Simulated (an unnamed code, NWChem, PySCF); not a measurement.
# The cost of calculations on SiNH5O3

SiNH5O3 (SMILES N[Si](O)(O)O) has 10 atoms, and is taken here as neutral and with spin multiplicity 1. A run at the CCSD(T)/def2-TZVPP level (236 basis functions) finished in 37 s in the unnamed code, on 4 threads of an AMD EPYC 9R45 (Zen 5).

Neighbour distances: Si–O 1.63 to 1.64 Å, Si–N 1.70 Å, O–H 0.96 Å, N–H 1.01 Å. Single points, computed with the unnamed code. Each run used 4 threads of an AMD EPYC 9R45 (Zen 5).

| Method | Basis | Energy (hartree) | Correlation energy (hartree) | HOMO–LUMO gap (eV) | Dipole (D) | Wall time | Notes |
| --- | --- | --- | --- | --- | --- | --- | --- |
| BLYP-D4 | def2-TZVPP (236 functions) | −573.22811 | – | 5.60 | – | 0.70 s |  |
| revPBE-D4 | def2-TZVPP (236 functions) | −573.12942 | – | 5.79 | – | 0.70 s |  |
| B97M-V | def2-TZVPP (236 functions) | −573.12036 | – | 6.43 | – | 2.1 s |  |
| r²SCAN-D4 | def2-TZVPP (236 functions) | −573.11277 | – | 6.81 | 1.06 | 1.3 s | also forces |
| HSE06-D4 | def2-TZVPP (236 functions) | −572.83304 | – | 7.40 | – | 1.1 s |  |
| PBE0-D4 | def2-TZVPP (236 functions) | −572.85270 | – | 8.18 | – | 0.95 s |  |
| r²SCAN0-D4 | def2-TZVPP (236 functions) | −573.06954 | – | 8.88 | – | 1.4 s |  |
| PBE-QIDH | def2-TZVPP (236 functions) | −572.73404 | – | – | – | 1.8 s | 9 frozen orbitals |
| MP2 | def2-QZVPP (448 functions) | −572.40339 | −1.13684 | – | – | 6.5 s | 9 frozen orbitals |
| RPA@PBE | def2-TZVPP (236 functions) | −572.80037 | −1.61557 | – | – | 1.7 s | 9 frozen orbitals |
| CCSD(T) | def2-TZVPP (236 functions) | −572.34880 | −1.10610 | – | – | 37 s | 9 frozen orbitals |

With matching settings and hardware, PBE-QIDH/def2-TZVPP took about 0.81 times as long as B97M-V/def2-TZVPP, RPA@PBE/def2-TZVPP about 0.79 times and CCSD(T)/def2-TZVPP about 17 times. A ratio under one can come from fewer iterations or a quieter host. No ratio to B97M-V/def2-TZVPP is drawn for PBE0-D4/def2-TZVPP or MP2/def2-QZVPP, because of different settings or a very short run.

Neighbour distances: Si–O 1.63 to 1.64 Å, Si–N 1.70 Å, O–H 0.96 Å, N–H 1.01 Å. Single points with forces, computed with PySCF 2.14.0. Each one ran with 1 thread of an Intel Xeon at 2.7 GHz.

| Method | Basis | Energy (hartree) | Correlation energy (hartree) | HOMO–LUMO gap (eV) | Dipole (D) | Notes |
| --- | --- | --- | --- | --- | --- | --- |
| PBE | pcseg-1 (99 functions) | −572.58342 | – | 5.88 | 1.16 |  |
| r²SCAN | 6-31G (59 functions) | −572.73831 | – | 6.96 | 1.51 |  |
| HF | def2-SVP (99 functions) | −570.75875 | – | 15.65 | 1.23 |  |
| PBE0 | def2-SVP (99 functions) | −572.36771 | – | 8.58 | 1.14 |  |
| MP2 | STO-3G (34 functions) | −564.02103 | −0.17060 | – | – | 9 frozen orbitals |

Neighbour distances at the start: Si–O 1.62 to 1.63 Å, Si–N 1.73 Å, O–H 0.95 Å, N–H 1.01 Å. Geometry optimisation, run with the unnamed code. Settings: def2-TZVP (191 functions). PBE0-D4 took 16 s on one NVIDIA H100 GPU and 2 threads of an AMD EPYC 7R13 (Zen 3). Result: energy −572.84630 hartree, dipole 1.08 D.

Neighbour distances: Si–O 1.63 to 1.64 Å, Si–N 1.70 Å, O–H 0.96 Å, N–H 1.01 Å. Single points with forces, computed with NWChem 7.3.0. Each one ran with 1 thread of an AMD EPYC 9R45 (Zen 5).

| Method | Basis | Energy (hartree) | Correlation energy (hartree) | HOMO–LUMO gap (eV) | Dipole (D) | Notes |
| --- | --- | --- | --- | --- | --- | --- |
| PBE | pcseg-1 (99 functions) | −572.58343 | – | 5.88 | 1.16 |  |
| r²SCAN | 6-31G (59 functions) | −572.73832 | – | 6.96 | 1.51 |  |
| HF | def2-SVP (99 functions) | −570.75875 | – | 15.65 | 1.23 |  |
| PBE0 | def2-SVP (99 functions) | −572.36771 | – | 8.58 | 1.14 |  |
| MP2 | STO-3G (34 functions) | −564.02103 | −0.17060 | – | – | 9 frozen orbitals |

No ratio to PBE/pcseg-1 is drawn for r²SCAN/6-31G, PBE0/def2-SVP or MP2/STO-3G, since the runs differ in settings.

The CCSD(T)/def2-TZVPP run was launched with `dft run in.yaml --threads 4 --pin off --events-out ev --progress --plain --max-ram 10444MiB`.

Each time is the wall time of a single run on a shared host, where other jobs can slow it. Other jobs may have used the GPU too. The unnamed code was a development build of December 2026, and later builds may differ in speed. Unless noted, its times include a search for a lower state from other starts. Results belong to these settings; their convergence is not shown here.
